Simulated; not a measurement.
How long does CCSD(T) take for AlBSiHO?

AlBSiHO has 5 atoms, and is taken here as neutral and with spin multiplicity 2. A run at the CCSD(T)/def2-SVP level (69 basis functions) finished in 5.7 s, on 1 thread of an Intel Xeon at 2.7 GHz.

Neighbour distances include: Al–Si 2.49 Å, Al–O 1.99 Å, B–Si 1.98 Å, Al–B 2.09 Å. Single points, computed with an electronic-structure code. Settings: unrestricted. Each run used 1 thread of an Intel Xeon at 2.7 GHz.

Method   Basis                       Energy (hartree)  Correlation energy (hartree)  Wall time  Notes
MP2      def2-TZVPP (160 functions)  −631.50597        −0.48393                      9.0 s      12 frozen orbitals
CCSD(T)  def2-SVP (69 functions)     −631.15165        −0.43737                      5.7 s      12 frozen orbitals

No ratio is drawn from the two times, since the runs differ in settings.

Another geometry was used too. Neighbour distances include: Al–Si 2.49 Å, Al–O 1.86 Å, B–Si 1.95 Å, Al–B 2.48 Å. Single point, run with an electronic-structure code. Settings: def2-SVP (69 functions); unrestricted; no search from other starts. r²SCAN-D4 took 4.2 s on 1 thread of an Intel Xeon at 2.7 GHz. Result: energy −632.17052 hartree.

⟨S²⟩ of the unrestricted determinant reaches 1.21, against 0.75 for a pure spin state.

The CCSD(T)/def2-SVP run was launched with:
    dft run input.yaml --threads 1 --pin off --max-ram 2610MiB --events-out events.jsonl --progress --plain --runs-dir runs

Each time is the wall time of a single run on a host shared with other jobs, which makes it rough. The times of the program are those of a development build of December 2026. Unless noted, its times include a search for a lower state from other starts. Results belong to these settings; their convergence is not shown here.
